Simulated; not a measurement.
# The cost of calculations on CsYCdSe3

The system is a crystal of composition CsYCdSe3. A run at the r²SCAN level (6 atoms, 6×6×4 k mesh) needed 19 s, on 1 thread of an Intel Xeon Gold 6455B (Sapphire Rapids).

Cell: 6 atoms, space group P3m1, edges of 4.253, 4.253 and 11.630 Å, angles of 90°, 90° and 120°, 30.36 Å³ per atom. Single points with forces and stress, run with an electronic-structure code. Settings: a 6×6×4 k mesh; no spin polarisation. Hardware for each run: 1 thread of an Intel Xeon Gold 6455B (Sapphire Rapids).

| Method | Basis | Gap (eV) | Pressure (GPa) | Largest force (eV/Å) | Wall time | Notes |
| --- | --- | --- | --- | --- | --- | --- |
| PBE | PAW, 420 eV | 1.74 | 0.0 | 0.009 | 90 s | also bands on a path, DOS, Bader charges, populations and fields on a grid |
| r²SCAN | PAW, 500 eV | 2.27 | −0.8 | 0.091 | 19 s |  |

No cost ratio is given, since the runs differ in settings.

The r²SCAN run was launched with `dft run input.yaml --threads 1 --pin off --max-ram 2560MiB --backend cpu --events-out ev --progress --plain --runs-dir out`.

Times are wall-clock times, each measured once on a host shared with other jobs, which makes it rough. The times of the program are those of a development build of December 2026. Gaps are read on the k mesh, which can miss the band edges. The results hold for the settings shown, and need not be converged.
